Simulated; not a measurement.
# Zn7Se6: results and run times by method

Zn7Se6 has 13 atoms, and is taken here with a charge of +1 and with spin multiplicity 2. A run at the PBE0-D4/def2-TZVP level (624 basis functions) took 22 s, on one NVIDIA H100 GPU and 2 threads of an AMD EPYC 7R13 (Zen 3), building on an earlier run. Every run below took under a minute.

Neighbour distances: Zn–Se 2.27 to 2.58 Å, Zn–Zn 2.73 to 2.89 Å. Single points, run with an electronic-structure code. Settings: def2-TZVP (624 functions); unrestricted; no search from other starts; density fitting; started from an earlier run. Hardware for each run: one NVIDIA H100 GPU and 2 threads of an AMD EPYC 7R13 (Zen 3).

| Method | Energy (hartree) | Wall time | Notes |
| --- | --- | --- | --- |
| PBE-D4 | −26861.40273 | 15 s | also forces |
| r²SCAN-D4 | −26865.25040 | 20 s |  |
| PBE0-D4 | −26861.98982 | 22 s |  |
| r²SCANh-D4 | −26865.12520 | 19 s |  |

No ratio to PBE-D4 is drawn for r²SCAN-D4, PBE0-D4 or r²SCANh-D4, since the runs differ in settings.

The PBE0-D4 run was launched with `dft run in.yaml --threads 2 --pin off --events-out ev --progress --plain --max-ram 32768MiB --backend cuda --devices 0, --max-vram 18GiB`.

Times are wall-clock times, each measured once on a shared host, where other jobs can slow it. Other jobs may have used the GPU too. The times of the program are those of a development build of December 2026. The results hold for the settings shown, and need not be converged.
